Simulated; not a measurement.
# Timings for GeH5: PBE, PBE0 and more

GeH5 has 6 atoms, and is taken here with a charge of −1 and with spin multiplicity 3, which need not be its ground state. A run at the PBE0-D4/def2-TZVPD level (99 basis functions) took 1.3 s, on 4 threads of an Arm Neoverse V1. Every run below took under ten seconds.

Neighbour distances: Ge–H 1.58 to 1.73 Å. Single points, run with an electronic-structure code. Settings: def2-TZVPD (99 functions); unrestricted; no search from other starts. Hardware for each run: 4 threads of an Arm Neoverse V1.
- PBE-D4 (started from an earlier run): 1.0 s; energy −2079.52253 hartree
- r²SCAN-D4 (started from an earlier run): 2.2 s; energy −2079.83168 hartree
- PBE0-D4: 1.3 s; energy −2079.57128 hartree

No ratio to PBE-D4 is drawn for r²SCAN-D4 or PBE0-D4, because of different settings or a start from an earlier run. The highest filled level lies above zero in at least one run, where the extra charge is then held only by the finite basis.

The PBE0-D4 run was launched with `dft run in.yaml --threads 4 --pin off --events-out ev --progress --plain --max-ram 3916MiB`.

Times are wall-clock times, each measured once on a shared host, where other jobs can slow it. The times of the program are those of a development build of December 2026. Results belong to these settings; their convergence is not shown here.
